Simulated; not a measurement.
# Timings for Rb3: PBE, CCSD(T) and more

Rb3 has 3 atoms, and is taken here as neutral and with spin multiplicity 2. A run at the CCSD(T)/def2-TZVPD level (99 basis functions) took 9.5 s, on 4 threads of an Arm Neoverse V1, building on an earlier run.

Neighbour distances: Rb–Rb 4.48 Å. Single points, computed with an electronic-structure code. Settings: no search from other starts. Each run used 4 threads of an Arm Neoverse V1.

| Method | Basis | Energy (hartree) | Correlation energy (hartree) | Dipole (D) | Wall time | Notes |
| --- | --- | --- | --- | --- | --- | --- |
| PBE | def2-TZVP (99 functions) | −72.27527 | – | – | 2.7 s | unrestricted; core potential; started from an earlier run |
| revPBE | def2-TZVP (99 functions) | −72.35490 | – | – | 2.5 s | unrestricted; core potential; started from an earlier run |
| B97M-V | def2-TZVP (99 functions) | −72.33817 | – | – | 11 s | unrestricted; core potential; started from an earlier run |
| r²SCAN | def2-TZVP (99 functions) | −72.30988 | – | 0.66 | 12 s | unrestricted; core potential; started from an earlier run; also forces |
| HF | STO-3G (66 functions) | −8722.82641 | – | – | 0.45 s | unrestricted |
| B3LYP | def2-mTZVPP (99 functions) | −72.31700 | – | 0.24 | 6.0 s | restricted open-shell; core potential; also forces |
| HSE06 | def2-TZVP (99 functions) | −72.26731 | – | – | 3.0 s | unrestricted; core potential; started from an earlier run |
| ωB97M-V | def2-TZVP (99 functions) | −72.08918 | – | – | 29 s | unrestricted; core potential; started from an earlier run |
| B2PLYP | def2-TZVP (99 functions) | −72.02157 | – | – | 3.4 s | no frozen orbitals; unrestricted; core potential; started from an earlier run |
| MP2 | def2-TZVP (99 functions) | −71.62870 | −0.22315 | – | 0.75 s | no frozen orbitals; unrestricted; core potential; started from an earlier run |
| RPA@PBE | def2-TZVP (99 functions) | −71.78348 | −0.39298 | – | 3.4 s | no frozen orbitals; unrestricted; core potential; started from an earlier run |
| CCSD(T) | def2-TZVPD (99 functions) | −71.66089 | −0.25534 | – | 9.5 s | no frozen orbitals; unrestricted; core potential; started from an earlier run |

No ratio to PBE/def2-TZVP is drawn for the higher levels, because of different settings or a start from an earlier run. ⟨S²⟩ of the unrestricted determinant reaches 1.62, against 0.75 for a pure spin state.

The CCSD(T)/def2-TZVPD run was launched with `dft run in.yaml --threads 4 --pin off --events-out ev --progress --plain --max-ram 3916MiB`.

Times are wall-clock times, each measured once on a host shared with other jobs, which makes it rough. The times of the program are those of a development build of December 2026. Results belong to these settings; their convergence is not shown here.
